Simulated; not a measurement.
# C2H3Al at 3 levels of theory: results, times and hardware

C2H3Al (SMILES C=[C][AlH+]) has 6 atoms, and is taken here with a charge of +1 and with spin multiplicity 2. A run at the CCSD(T)/def2-TZVP level (117 basis functions) needed 25 s, on 1 thread of an Intel Xeon Platinum 8259CL (Cascade Lake). Every run below took under a minute.

Neighbour distances: Al–C 1.92 Å, C–C 1.30 Å, Al–H 1.55 Å, C–H 1.09 Å. Single points, run with an electronic-structure code. Settings: unrestricted. Each run used 1 thread of an Intel Xeon Platinum 8259CL (Cascade Lake).

| Method | Basis | Energy (hartree) | Wall time | Notes |
| --- | --- | --- | --- | --- |
| r²SCAN-D4 | def2-SVP (61 functions) | −319.83871 | 2.6 s | no search from other starts |
| HF | STO-3G (22 functions) | −315.30146 | 0.24 s |  |

No cost ratio is given, since the runs differ in settings. ⟨S²⟩ of the unrestricted determinant reaches 1.09, against 0.75 for a pure spin state.

Another geometry was used too. Neighbour distances: Al–C 1.82 Å, C–C 1.30 Å, Al–H 1.55 Å, C–H 1.10 Å. Single point, computed with an electronic-structure code. Settings: def2-TZVP (117 functions); unrestricted. CCSD(T) (7 frozen orbitals) took 25 s on 1 thread of an Intel Xeon Platinum 8259CL (Cascade Lake). Result: energy −319.47142 hartree, correlation energy −0.37399 hartree.

⟨S²⟩ of the unrestricted determinant reaches 0.91, against 0.75 for a pure spin state.

The CCSD(T)/def2-TZVP run was launched with `dft run input.yaml --threads 1 --pin off --max-ram 2610MiB --events-out events.jsonl --progress --plain --runs-dir runs`.

Each time is the wall time of a single run on a shared host, where other jobs can slow it. The program was a development build of December 2026, and later builds may differ in speed. Unless noted, its times include a search for a lower state from other starts. Results belong to these settings; their convergence is not shown here.
